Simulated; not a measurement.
# How long does CCSD(T) take for C5H10BP?

C5H10BP (SMILES C=CC=C(C)BP) has 17 atoms, and is taken here as neutral and with spin multiplicity 1. A run at the CCSD(T)/def2-SVP level (152 basis functions) took 32 s, on 4 threads of an Arm Neoverse V1. Every run below took under a minute.

Neighbour distances include: B–P 1.89 Å, C–C 1.35 to 1.51 Å, B–C 1.55 Å, P–H 1.42 Å. Single points, computed with an electronic-structure code. Hardware for each run: 4 threads of an Arm Neoverse V1.
- MP2 (def2-TZVPP, 368 functions; 11 frozen orbitals): 11 s; energy −561.70635 hartree, correlation energy −1.07517 hartree
- CCSD(T) (def2-SVP, 152 functions; 11 frozen orbitals): 32 s; energy −561.27502 hartree, correlation energy −0.99956 hartree

No ratio is drawn from the two times, since the runs differ in settings.

Another geometry was used too. Neighbour distances include: B–P 1.87 Å, C–C 1.33 to 1.51 Å, B–C 1.54 Å, P–H 1.38 Å. Single point, run with an electronic-structure code. Settings: def2-SVP (152 functions); no search from other starts. r²SCAN-D4 took 2.0 s on 4 threads of an Arm Neoverse V1. Result: energy −562.26982 hartree.

The CCSD(T)/def2-SVP run was launched with `dft run input.yaml --threads 4 --pin off --max-ram 7830MiB --events-out events.jsonl --progress --plain --runs-dir runs`.

Each time is the wall time of a single run on a host shared with other jobs, which makes it rough. The program was a development build of December 2026, and later builds may differ in speed. Unless noted, its times include a search for a lower state from other starts. Results belong to these settings; their convergence is not shown here.
